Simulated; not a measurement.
C10H18: results and run times by method

C10H18 (SMILES C1CCC2(CC1)CCCC2) has 28 atoms, and is taken here as neutral and with spin multiplicity 1. A run at the CCSD(T)/def2-TZVPP level (562 basis functions) took 2.4 min, on one NVIDIA H100 GPU and 4 threads of an AMD EPYC 7R13 (Zen 3). Every run below took under five minutes.

Neighbour distances: C–C 1.52 to 1.54 Å, C–H 1.09 to 1.10 Å. Single points, run with an electronic-structure code. Each run used one NVIDIA H100 GPU and 4 threads of an AMD EPYC 7R13 (Zen 3).

Method     Basis                        Energy (hartree)  Correlation energy (hartree)  HOMO–LUMO gap (eV)  Dipole (D)  Wall time  Notes
LDA        def2-TZVPP (562 functions)   −388.37237        –                             6.85                –           5.5 s
BLYP-D4    def2-TZVPP (562 functions)   −391.87171        –                             6.92                –           5.5 s
B97M-V     def2-TZVPP (562 functions)   −392.08515        –                             7.47                –           7.0 s
r²SCAN-D4  def2-TZVPP (562 functions)   −391.82465        –                             7.85                0.08        6.0 s      also forces
HSE06-D4   def2-TZVPP (562 functions)   −391.58046        –                             8.29                –           9.0 s
PBE0-D4    def2-TZVPP (562 functions)   −391.60731        –                             9.06                –           6.0 s
ωB97X-V    def2-TZVPP (562 functions)   −391.97030        –                             13.27               –           4.5 s
PBE-QIDH   def2-TZVPP (562 functions)   −391.53908        –                             –                   –           9.0 s      10 frozen orbitals
MP2        def2-QZVPP (1110 functions)  −391.15655        −1.82982                      –                   –           25 s       10 frozen orbitals
RPA@PBE    def2-TZVPP (562 functions)   −392.07092        −2.85317                      –                   –           9.5 s      10 frozen orbitals
CCSD(T)    def2-TZVPP (562 functions)   −391.19872        −1.88933                      –                   –           2.4 min    10 frozen orbitals

No ratio to LDA/def2-TZVPP is drawn for the higher levels, because of different settings or a GPU on a shared host.

The CCSD(T)/def2-TZVPP run was launched with:
    dft run in.yaml --threads 4 --pin off --events-out ev --progress --plain --max-ram 66560MiB --backend cuda --devices 0, --max-vram 37GiB

Each time is the wall time of a single run on a shared host, where other jobs can slow it. Other jobs may have used the GPU too. The program was a development build of December 2026, and later builds may differ in speed. Unless noted, its times include a search for a lower state from other starts. The results hold for the settings shown, and need not be converged.
